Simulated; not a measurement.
# AlSiH2OBrF at 3 levels of theory: results, times and hardware

AlSiH2OBrF (SMILES F[SiH+][O][AlH][Br]) has 7 atoms, and is taken here with a charge of +1 and with spin multiplicity 1. A run at the CCSD(T)/def2-SVP level (106 basis functions) took 6.9 s, on 2 threads of an Intel Xeon Platinum 8375C (Ice Lake). Every run below took under ten seconds.

Neighbour distances include: Al–Br 2.21 Å, Si–F 1.57 Å, Si–O 1.55 Å, Al–O 1.81 Å. Single points, computed with an electronic-structure code. Hardware for each run: 2 threads of an Intel Xeon Platinum 8375C (Ice Lake).

| Method | Basis | Energy (hartree) | Correlation energy (hartree) | Wall time | Notes |
| --- | --- | --- | --- | --- | --- |
| MP2 | def2-TZVPP (222 functions) | −3279.71352 | −0.91752 | 4.5 s | 21 frozen orbitals |
| CCSD(T) | def2-SVP (106 functions) | −3278.82101 | −0.76661 | 6.9 s | 21 frozen orbitals |

No cost ratio is given, since the runs differ in settings.

Another geometry was used too. Neighbour distances include: Al–Br 2.22 Å, Si–F 1.56 Å, Si–O 1.55 Å, Al–O 1.81 Å. Single point, computed with an electronic-structure code. Settings: def2-SVP (106 functions); no search from other starts. r²SCAN-D4 took 1.2 s on 2 threads of an Intel Xeon Platinum 8375C (Ice Lake). Result: energy −3281.49524 hartree, HOMO–LUMO gap 3.51 eV.

The CCSD(T)/def2-SVP run was launched with `dft run input.yaml --threads 2 --pin off --max-ram 4350MiB --events-out events.jsonl --progress --plain --runs-dir runs`.

Each time is the wall time of a single run on a shared host, where other jobs can slow it. The times of the program are those of a development build of December 2026. Unless noted, its times include a search for a lower state from other starts. The results hold for the settings shown, and need not be converged.
